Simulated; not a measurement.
# C7H7FO at 2 levels of theory: results, times and hardware

C7H7FO (SMILES C#CC(C(=C)O)C(=C)F) has 16 atoms, and is taken here as neutral and with spin multiplicity 1. A run at the r²SCAN-D4/def2-SVP level (161 basis functions) took 5.1 s, on 2 threads of an Arm Neoverse V1. Every run below took under ten seconds.

Neighbour distances include: C–F 1.35 Å, C–O 1.36 Å, C–C 1.20 to 1.52 Å, O–H 0.97 Å. Single points, run with an electronic-structure code. Each one ran with 2 threads of an Arm Neoverse V1.
- r²SCAN-D4 (def2-SVP, 161 functions; no search from other starts): 5.1 s; energy −445.31854 hartree, HOMO–LUMO gap 4.94 eV
- HF (STO-3G, 52 functions): 0.44 s; energy −437.60557 hartree

No ratio is drawn from the two times, since the runs differ in settings.

The r²SCAN-D4/def2-SVP run was launched with `dft run input.yaml --threads 2 --pin off --max-ram 5220MiB --events-out events.jsonl --progress --plain --runs-dir runs`.

Each time is the wall time of a single run on a host shared with other jobs, which makes it rough. The program was a development build of December 2026, and later builds may differ in speed. Unless noted, its times include a search for a lower state from other starts. Results belong to these settings; their convergence is not shown here.
